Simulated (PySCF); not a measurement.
The cost of calculations on C5H7N

C5H7N (SMILES C#CC=NCC) has 13 atoms, and is taken here as neutral and with spin multiplicity 1. An NMR calculation at the PBE0/pcSseg-1 level (137 basis functions) needed 18 s in PySCF, on 1 thread of an Intel Xeon at 2.6 GHz. Every run below took under a minute.

Neighbour distances: C–N 1.26 to 1.43 Å, C–C 1.20 to 1.53 Å, C–H 1.05 to 1.10 Å. NMR calculations with field gradients, run with PySCF 2.14.0 (with in-house routines). Settings: density fitting. Each one ran with 1 thread of an Intel Xeon at 2.6 GHz.

Method  Basis                         Mean C shielding (ppm)  Mean H shielding (ppm)  HOMO–LUMO gap (eV)  Wall time  Notes
B97-D   ANO-RCC-VDZP (119 functions)  114.7                   28.50                   3.81                58 s       also a triplet excitation
PBE0    pcSseg-1 (137 functions)      108.8                   28.44                   6.18                18 s       also fields on a grid

No cost ratio is given, since the runs differ in settings.

Each time is the wall time of a single run on a shared host, where other jobs can slow it. The results hold for the settings shown, and need not be converged.
